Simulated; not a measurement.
# How long does r²SCAN take for InBiO4?

The system is a crystal of composition InBiO4. A run at the r²SCAN level (12 atoms, 6×6×6 k mesh) needed 75 s, on 1 thread of an Intel Xeon at 2.7 GHz. Every run below took under five minutes.

Cell: 12 atoms, space group P2/c, edges of 5.004, 5.975 and 5.475 Å, angles of 90°, 91.7° and 90°, 13.63 Å³ per atom. Single points with forces and stress, run with an electronic-structure code. Settings: a 6×6×6 k mesh; no spin polarisation. Each run used 1 thread of an Intel Xeon at 2.7 GHz.
- PBE (plane waves to 420 eV with PAW; also bands on a path, DOS, populations and fields on a grid): 3.7 min; no gap, pressure 0.0 GPa, largest force 0.001 eV/Å
- r²SCAN (plane waves to 500 eV with PAW): 75 s; no gap, pressure −6.5 GPa, largest force 0.199 eV/Å

No cost ratio is given, since the runs differ in settings.

The r²SCAN run was launched with `dft run input.yaml --threads 1 --pin off --max-ram 2560MiB --backend cpu --events-out ev --progress --plain --runs-dir out`.

Each time is the wall time of a single run on a shared host, where other jobs can slow it. The times of the program are those of a development build of December 2026. The results hold for the settings shown, and need not be converged.
